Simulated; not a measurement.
# How long does G₀W₀@PBE take for Be2SeS?

The system is a crystal of composition Be2SeS. A run at the G₀W₀@PBE level (4 atoms, 4×4×4 k mesh) finished in 9.6 min, on 2 threads of an Arm Neoverse V1. Every run below took under ten minutes.

Cell: 4 atoms, space group R3m, edges of 6.144 Å, angles of 33.6°, 15.79 Å³ per atom. Single points, run with an electronic-structure code. Settings: no spin polarisation.

| Method | Basis | k mesh | Gap (eV) | Pressure (GPa) | Largest force (eV/Å) | Wall time | Hardware | Notes |
| --- | --- | --- | --- | --- | --- | --- | --- | --- |
| PBE | PAW, 420 eV | 8×8×8 | 2.61 | 0.6 | 0.033 | 8.7 s | 2 threads, Arm Neoverse N1 | also forces, stress and bands on a path |
| r²SCAN | PAW, 500 eV | 6×6×6 | 3.06 | 0.0 | 0.002 | 4.0 s | 4 threads, Arm Neoverse V1 | also forces, stress and fields on a grid |
| HSE06 | PAW, 420 eV | 4×4×4 | 3.48 | −0.6 | 0.028 | 13 s | 4 threads, Arm Neoverse V1 | also forces and stress |
| PBE0 | PAW, 420 eV | 6×6×6 | 4.16 | −0.8 | 0.012 | 6.5 min | 2 threads, Arm Neoverse N1 | also forces, stress and bands on a path |
| G₀W₀@HSE06 | PAW, 420 eV | 4×4×4 | 4.18 | – | – | 4.3 min | 2 threads, Arm Neoverse V1 | 237 empty bands; screening to 140 eV; contour deformation |
| G₀W₀@LDA | PAW, 420 eV | 4×4×4 | 3.73 | – | – | 2.3 min | 2 threads, Arm Neoverse V1 | 237 empty bands; screening to 140 eV; contour deformation |
| G₀W₀@PBE | PAW, 420 eV | 4×4×4 | 3.91 | – | – | 9.6 min | 2 threads, Arm Neoverse V1 | 436 empty bands; screening to 210 eV; contour deformation |

No ratio to PBE is drawn for the higher levels, since the runs differ in hardware or settings. The 4.18 eV of G₀W₀@HSE06 is a quasiparticle gap; its starting point has 3.48 eV.

Starting cell: 4 atoms, space group R3m, edges of 6.158 Å, angles of 33.6°, 15.90 Å³ per atom. Relaxation of cell and atoms, computed with an electronic-structure code. Settings: plane waves to 500 eV with PAW; an 8×8×8 k mesh; no spin polarisation. r²SCAN took 60 s on 2 threads of an Arm Neoverse N1. Result: relaxed volume 15.79 Å³/atom, gap 3.06 eV.

The G₀W₀@PBE run was launched with `dft run input.yaml --threads 2 --pin off --max-ram 3686MiB --backend cpu --events-out ev --progress --plain --runs-dir out`.

Each time is the wall time of a single run on a shared host, where other jobs can slow it. The program was a development build of December 2026, and later builds may differ in speed. Gaps are read on the k mesh, which can miss the band edges. The results hold for the settings shown, and need not be converged.
